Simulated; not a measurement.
The cost of calculations on BSiH5O3

BSiH5O3 (SMILES B[Si](O)(O)O) has 10 atoms, and is taken here as neutral and with spin multiplicity 1. A run at the CCSD(T)/def2-TZVPP level (236 basis functions) needed 2.1 min, on 4 threads of an Arm Neoverse V1. Every run below took under five minutes.

Neighbour distances: Si–O 1.64 to 1.65 Å, B–Si 2.01 Å, O–H 0.96 Å, B–H 1.20 Å. Single points, computed with an electronic-structure code. Each run used 4 threads of an Arm Neoverse V1.

Method        Basis                       Energy (hartree)  Correlation energy (hartree)  HOMO–LUMO gap (eV)  Dipole (D)  Wall time  Notes
LDA           def2-TZVPP (236 functions)  −540.18453        –                             3.18                –           1.1 s
revPBE-D4     def2-TZVPP (236 functions)  −543.13393        –                             3.44                –           1.8 s
B97M-V        def2-TZVPP (236 functions)  −543.13335        –                             3.97                –           8.0 s
r²SCAN-D4     def2-TZVPP (236 functions)  −543.11426        –                             4.03                1.32        4.3 s      also forces
CAM-B3LYP-D4  def2-TZVPP (236 functions)  −543.19622        –                             8.35                –           2.8 s
HSE06-D4      def2-TZVPP (236 functions)  −542.85063        –                             4.99                –           2.7 s
PBE0-D4       def2-TZVPP (236 functions)  −542.86964        –                             5.78                –           2.5 s
PBE-QIDH      def2-TZVPP (236 functions)  −542.75138        –                             –                   –           4.8 s      9 frozen orbitals
MP2           def2-QZVPP (448 functions)  −542.41004        −1.00914                      –                   –           18 s       9 frozen orbitals
RPA@PBE       def2-TZVPP (236 functions)  −542.80079        −1.48219                      –                   –           6.0 s      9 frozen orbitals
CCSD(T)       def2-TZVPP (236 functions)  −542.37385        −0.99485                      –                   –           2.1 min    9 frozen orbitals

On like hardware and at like settings, PBE-QIDH/def2-TZVPP took about 4.4 times as long as LDA/def2-TZVPP, RPA@PBE/def2-TZVPP about 5.5 times and CCSD(T)/def2-TZVPP about 110 times. No ratio to LDA/def2-TZVPP is drawn for r²SCAN-D4/def2-TZVPP or MP2/def2-QZVPP, since the runs differ in settings.

The CCSD(T)/def2-TZVPP run was launched with:
    dft run in.yaml --threads 4 --pin off --events-out ev --progress --plain --max-ram 10444MiB

Each time is the wall time of a single run on a host shared with other jobs, which makes it rough. The times of the program are those of a development build of December 2026. Unless noted, its times include a search for a lower state from other starts. Results belong to these settings; their convergence is not shown here.
